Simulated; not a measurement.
# Timings for GeSiNH: PBE, CCSDTQ and more

GeSiNH has 4 atoms, and is taken here as neutral and with spin multiplicity 1. A run at the CCSDTQ/STO-3G level (33 basis functions) finished in 6.5 s, on 1 thread of an Arm Neoverse V1. Every run below took under a minute.

Neighbour distances: Ge–Si 2.51 Å, Ge–N 2.08 Å, Si–N 1.63 Å, N–H 1.01 Å. Single points, computed with an electronic-structure code. Hardware for each run: 1 thread of an Arm Neoverse V1.

| Method | Basis | Energy (hartree) | Correlation energy (hartree) | Wall time | Notes |
| --- | --- | --- | --- | --- | --- |
| PBE | cc-pVDZ (64 functions) | −2421.26265 | – | 8.0 s | unrestricted |
| r²SCAN | cc-pVDZ (64 functions) | −2421.70965 | – | 32 s | unrestricted |
| HF | cc-pVDZ (64 functions) | −2419.25454 | – | 6.5 s | unrestricted |
| B3LYP | cc-pVDZ (64 functions) | −2421.84662 | – | 4.5 s | unrestricted |
| PBE0 | cc-pVDZ (64 functions) | −2421.33410 | – | 6.0 s | unrestricted |
| ωB97M-V | cc-pVDZ (64 functions) | −2421.63858 | – | 19 s | unrestricted |
| B2PLYP | cc-pVDZ (64 functions) | −2421.19000 | – | 9.5 s | 20 frozen orbitals; unrestricted |
| RPA@PBE | cc-pVDZ (64 functions) | −2419.75535 | −0.53736 | 12 s | 20 frozen orbitals; unrestricted |
| CCSD(T) | cc-pVDZ (64 functions) | −2419.62198 | −0.36795 | 13 s | 20 frozen orbitals; also forces |
| CCSDT(Q) | cc-pVDZ (64 functions) | −2419.62481 | −0.37078 | 23 s | 20 frozen orbitals |
| CCSDTQ | STO-3G (33 functions) | −2391.74315 | −0.17622 | 6.5 s | 20 frozen orbitals; no search from other starts |

No ratio to PBE/cc-pVDZ is drawn for the higher levels, because of different settings or searches for a lower state. ⟨S²⟩ of the unrestricted determinant reaches 0.22, against 0.00 for a pure spin state. CCSDT(Q)/cc-pVDZ lies 2.83 millihartree below CCSD(T)/cc-pVDZ.

The CCSDTQ/STO-3G run was launched with `dft run in.yaml --threads 1 --pin off --events-out ev --progress --plain --max-ram 2393MiB`.

Times are wall-clock times, each measured once on a shared host, where other jobs can slow it. The program was a development build of December 2026, and later builds may differ in speed. Unless noted, its times include a search for a lower state from other starts. Results belong to these settings; their convergence is not shown here.
